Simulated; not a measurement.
# InSiH3OF: results and run times by method

InSiH3OF (SMILES O[SiH]F.[H].[In]) has 7 atoms, and is taken here as neutral and with spin multiplicity 2. A run at the r²SCAN-D4/def2-SVP level (87 basis functions) took 1.7 s, on 2 threads of an Intel Xeon 6975P-C (Granite Rapids).

Neighbour distances: Si–F 1.68 Å, Si–O 1.59 Å, Si–H 1.46 Å, O–H 1.01 Å. No bond of normal length joins SiH2OF, In and H, which come within 1.54 Å. Single points, run with an electronic-structure code. Settings: unrestricted. Hardware for each run: 2 threads of an Intel Xeon 6975P-C (Granite Rapids).
- r²SCAN-D4 (def2-SVP, 87 functions; no search from other starts; core potential): 1.7 s; energy −656.25054 hartree
- HF (STO-3G, 49 functions): 1.9 s; energy −6141.94756 hartree

No cost ratio is given, since the runs differ in settings.

The r²SCAN-D4/def2-SVP run was launched with `dft run input.yaml --threads 2 --pin off --max-ram 4350MiB --events-out events.jsonl --progress --plain --runs-dir runs`.

Times are wall-clock times, each measured once on a host shared with other jobs, which makes it rough. The program was a development build of December 2026, and later builds may differ in speed. Unless noted, its times include a search for a lower state from other starts. The results hold for the settings shown, and need not be converged.
